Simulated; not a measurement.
# C2HFInO at 2 levels of theory: results, times and hardware

C2HFInO (SMILES F[CH][C]1[O][In]1) has 6 atoms, and is taken here as neutral and with spin multiplicity 2. A run at the r²SCAN-D4/def2-SVP level (87 basis functions) took 6.3 s, on 2 threads of an Arm Neoverse N1. Every run below took under ten seconds.

Neighbour distances include: In–O 2.38 Å, In–C 2.36 Å, C–F 1.41 Å, C–O 1.26 Å. Single points, run with an electronic-structure code. Settings: unrestricted. Hardware for each run: 2 threads of an Arm Neoverse N1.
- r²SCAN-D4 (def2-SVP, 87 functions; no search from other starts; core potential): 6.3 s; energy −441.70100 hartree
- HF (STO-3G, 48 functions): 5.1 s; energy −5930.02267 hartree

No ratio is drawn from the two times, since the runs differ in settings. ⟨S²⟩ of the unrestricted determinant reaches 0.99, against 0.75 for a pure spin state.

The r²SCAN-D4/def2-SVP run was launched with `dft run input.yaml --threads 2 --pin off --max-ram 4350MiB --events-out events.jsonl --progress --plain --runs-dir runs`.

Times are wall-clock times, each measured once on a host shared with other jobs, which makes it rough. The times of the program are those of a development build of December 2026. Unless noted, its times include a search for a lower state from other starts. The results hold for the settings shown, and need not be converged.
